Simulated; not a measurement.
# CNaSeSi at 3 levels of theory: results, times and hardware

CNaSeSi has 4 atoms, and is taken here as neutral and with spin multiplicity 2. A run at the CCSD(T)/def2-SVP level (79 basis functions) finished in 75 s, on 1 thread of an AMD EPYC (Zen 3). Every run below took under five minutes.

Neighbour distances include: Na–Se 2.83 Å, C–Se 1.80 Å, Na–Si 3.11 Å, Si–C 1.71 Å. Single points, run with an electronic-structure code. Settings: unrestricted. Each one ran with 1 thread of an AMD EPYC (Zen 3).
- PBE0 (def2-TZVPD, 172 functions; also forces): 74 s; energy −2890.86672 hartree, dipole 7.18 D
- MP2 (def2-TZVPP, 153 functions; 16 frozen orbitals): 3.8 min; energy −2889.13950 hartree, correlation energy −0.67114 hartree
- CCSD(T) (def2-SVP, 79 functions; 16 frozen orbitals): 75 s; energy −2888.44379 hartree, correlation energy −0.47555 hartree

No ratio to PBE0/def2-TZVPD is drawn for MP2/def2-TZVPP or CCSD(T)/def2-SVP, since the runs differ in settings. ⟨S²⟩ of the unrestricted determinant reaches 1.12, against 0.75 for a pure spin state.

The CCSD(T)/def2-SVP run was launched with `dft run input.yaml --threads 1 --pin off --max-ram 2610MiB --events-out events.jsonl --progress --plain --runs-dir runs`.

Times are wall-clock times, each measured once on a shared host, where other jobs can slow it. The times of the program are those of a development build of December 2026. Unless noted, its times include a search for a lower state from other starts. The results hold for the settings shown, and need not be converged.
